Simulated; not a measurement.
# C4H6BF at 3 levels of theory: results, times and hardware

C4H6BF (SMILES BC=CC=CF) has 12 atoms, and is taken here as neutral and with spin multiplicity 1. A run at the CCSD(T)/def2-SVP level (114 basis functions) took 32 s, on 2 threads of an AMD EPYC (Zen 3).

Neighbour distances include: C–F 1.32 Å, C–C 1.34 to 1.44 Å, B–C 1.53 Å, C–H 1.09 to 1.10 Å. Single points, run with an electronic-structure code. Hardware for each run: 2 threads of an AMD EPYC (Zen 3).

| Method | Basis | Energy (hartree) | Correlation energy (hartree) | Wall time | Notes |
| --- | --- | --- | --- | --- | --- |
| MP2 | def2-TZVPP (270 functions) | −280.12145 | −0.98004 | 19 s | 6 frozen orbitals |
| CCSD(T) | def2-SVP (114 functions) | −279.68566 | −0.86860 | 32 s | 6 frozen orbitals |

No cost ratio is given, since the runs differ in settings.

Another geometry was used too. Neighbour distances include: C–F 1.34 Å, C–C 1.33 to 1.44 Å, B–C 1.54 Å, C–H 1.08 to 1.09 Å. Single point, computed with an electronic-structure code. Settings: def2-SVP (114 functions); no search from other starts. r²SCAN-D4 took 3.9 s on 2 threads of an AMD EPYC (Zen 3). Result: energy −280.29280 hartree, HOMO–LUMO gap 3.46 eV.

The CCSD(T)/def2-SVP run was launched with `dft run input.yaml --threads 2 --pin off --max-ram 5220MiB --events-out events.jsonl --progress --plain --runs-dir runs`.

Each time is the wall time of a single run on a shared host, where other jobs can slow it. The program was a development build of December 2026, and later builds may differ in speed. Unless noted, its times include a search for a lower state from other starts. The results hold for the settings shown, and need not be converged.
